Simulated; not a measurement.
# Timings for Sr3SnF2: PBE and r²SCAN

The system is a crystal of composition Sr3SnF2. A run at the r²SCAN level (12 atoms, 4×4×6 k mesh) needed 76 s, on 1 thread of an Intel Xeon Platinum 8488C (Sapphire Rapids). Every run below took under five minutes.

Cell: 12 atoms, space group Cmcm, edges of 7.946, 7.946 and 5.585 Å, angles of 90°, 90° and 105.1°, 28.37 Å³ per atom. Single points, computed with an electronic-structure code. Settings: a 4×4×6 k mesh; no spin polarisation. Each run used 1 thread of an Intel Xeon Platinum 8488C (Sapphire Rapids).
- PBE (plane waves to 420 eV with PAW; started from an earlier run; also bands on a path): 2.4 min; gap 0.82 eV
- r²SCAN (plane waves to 500 eV with PAW; also forces and stress): 76 s; gap 1.24 eV, pressure −1.0 GPa, largest force 0.170 eV/Å

No cost ratio is given, since the runs differ in settings.

The r²SCAN run was launched with `dft run input.yaml --threads 1 --pin off --max-ram 2560MiB --backend cpu --events-out ev --progress --plain --runs-dir out`.

Each time is the wall time of a single run on a shared host, where other jobs can slow it. The program was a development build of December 2026, and later builds may differ in speed. Gaps are read on the k mesh, which can miss the band edges. The results hold for the settings shown, and need not be converged.
